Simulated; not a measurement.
# BSiNH3Cl at 11 levels of theory: results, times and hardware

BSiNH3Cl has 7 atoms, and is taken here as neutral and with spin multiplicity 1. A run at the CCSD(T)/def2-TZVPP level (188 basis functions) took 6.5 s, on 4 threads of an Intel Xeon 6975P-C (Granite Rapids). Every run below took under ten seconds.

Neighbour distances include: Si–Cl 2.06 Å, B–Si 1.98 Å, B–N 1.24 Å, Si–H 1.48 Å. The geometry need not be a minimum. Single points, computed with an electronic-structure code. Hardware for each run: 4 threads of an Intel Xeon 6975P-C (Granite Rapids).

| Method | Basis | Energy (hartree) | Correlation energy (hartree) | HOMO–LUMO gap (eV) | Wall time | Notes |
| --- | --- | --- | --- | --- | --- | --- |
| BLYP-D4 | def2-TZVPP (188 functions) | −831.19039 | – | – | 0.70 s |  |
| PBE-D4 | def2-TZVPP (188 functions) | −830.76681 | – | – | 0.55 s |  |
| B97M-V | def2-TZVPP (188 functions) | −831.01681 | – | – | 1.9 s |  |
| r²SCAN-D4 | def2-TZVPP (188 functions) | −831.10403 | – | – | 1.0 s |  |
| B3LYP-D4 | def2-TZVPP (188 functions) | −831.26139 | – | – | 0.75 s |  |
| PBE0-D4 | def2-TZVPP (188 functions) | −830.83743 | – | 7.67 | 0.75 s |  |
| ωB97M-V | def2-TZVPP (188 functions) | −831.13390 | – | – | 1.8 s |  |
| B2PLYP | def2-TZVPP (188 functions) | −830.89379 | – | – | 1.4 s | 12 frozen orbitals |
| MP2 | def2-QZVPP (344 functions) | −830.10568 | −0.65252 | – | 3.9 s | 12 frozen orbitals |
| RPA@PBE | def2-TZVPP (188 functions) | −830.39511 | −1.01300 | – | 1.2 s | 12 frozen orbitals |
| CCSD(T) | def2-TZVPP (188 functions) | −830.09917 | −0.67131 | – | 6.5 s | 12 frozen orbitals |

On like hardware and at like settings, B2PLYP/def2-TZVPP took about 0.71 times as long as B97M-V/def2-TZVPP, RPA@PBE/def2-TZVPP about 0.63 times and CCSD(T)/def2-TZVPP about 3.4 times. A ratio under one can come from fewer iterations or a quieter host. No ratio to B97M-V/def2-TZVPP is drawn for B3LYP-D4/def2-TZVPP, PBE0-D4/def2-TZVPP or MP2/def2-QZVPP, because of different settings or a very short run.

The CCSD(T)/def2-TZVPP run was launched with `dft run in.yaml --threads 4 --pin off --events-out ev --progress --plain --max-ram 9574MiB`.

Each time is the wall time of a single run on a shared host, where other jobs can slow it. The program was a development build of December 2026, and later builds may differ in speed. Unless noted, its times include a search for a lower state from other starts. Results belong to these settings; their convergence is not shown here.
